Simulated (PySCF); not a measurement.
# What KT2 and PBE0 cost for C6H8BF3O3

C6H8BF3O3 (SMILES COC1=C(CC(F)(F)F)O[BH2-][O+]=C1) has 21 atoms, and is taken here as neutral and with spin multiplicity 1. An NMR calculation at the PBE0/pcSseg-1 level (261 basis functions) needed 40 s in PySCF, on 2 threads of an Intel Xeon Platinum 8581C (Emerald Rapids).

Neighbour distances include: C–F 1.33 to 1.34 Å, C–O 1.27 to 1.40 Å, B–O 1.52 to 1.54 Å, C–C 1.40 to 1.52 Å. NMR calculations, run with PySCF 2.14.0 (with in-house routines). Settings: pcSseg-1 (261 functions); density fitting. Each one ran with 2 threads of an Intel Xeon Platinum 8581C (Emerald Rapids).

| Method | Mean C shielding (ppm) | Mean H shielding (ppm) | HOMO–LUMO gap (eV) | Wall time | Notes |
| --- | --- | --- | --- | --- | --- |
| KT2 | 68.2 | 27.20 | 2.36 | 43 s |  |
| PBE0 | 63.5 | 27.30 | 4.26 | 40 s | also field gradients and a triplet excitation |

No cost ratio is given, since the runs differ in settings.

Times are wall-clock times, each measured once on a host shared with other jobs, which makes it rough. Results belong to these settings; their convergence is not shown here.
